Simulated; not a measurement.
# How long does CCSD(T) take for AlSi2PH6?

AlSi2PH6 has 10 atoms, and is taken here as neutral and with spin multiplicity 1. A run at the CCSD(T)/def2-SVP level (102 basis functions) finished in 2.6 s, on 2 threads of an Intel Xeon 6975P-C (Granite Rapids).

Neighbour distances include: Si–P 2.27 to 2.58 Å, Al–P 2.47 Å, Si–Si 2.29 Å, Al–Si 2.45 Å. Single points, computed with an electronic-structure code. Each one ran with 2 threads of an Intel Xeon 6975P-C (Granite Rapids).

| Method | Basis | Energy (hartree) | Correlation energy (hartree) | HOMO–LUMO gap (eV) | Dipole (D) | Wall time | Notes |
| --- | --- | --- | --- | --- | --- | --- | --- |
| PBE0 | def2-TZVPD (226 functions) | −1165.90944 | – | 5.24 | 2.10 | 5.7 s | also forces |
| MP2 | def2-TZVPP (252 functions) | −1164.51079 | −0.48756 | – | – | 4.8 s | 20 frozen orbitals |
| CCSD(T) | def2-SVP (102 functions) | −1164.08493 | −0.46759 | – | – | 2.6 s | 20 frozen orbitals |

No ratio to PBE0/def2-TZVPD is drawn for MP2/def2-TZVPP or CCSD(T)/def2-SVP, since the runs differ in settings.

The CCSD(T)/def2-SVP run was launched with `dft run input.yaml --threads 2 --pin off --max-ram 4350MiB --events-out events.jsonl --progress --plain --runs-dir runs`.

Each time is the wall time of a single run on a host shared with other jobs, which makes it rough. The program was a development build of December 2026, and later builds may differ in speed. Unless noted, its times include a search for a lower state from other starts. The results hold for the settings shown, and need not be converged.
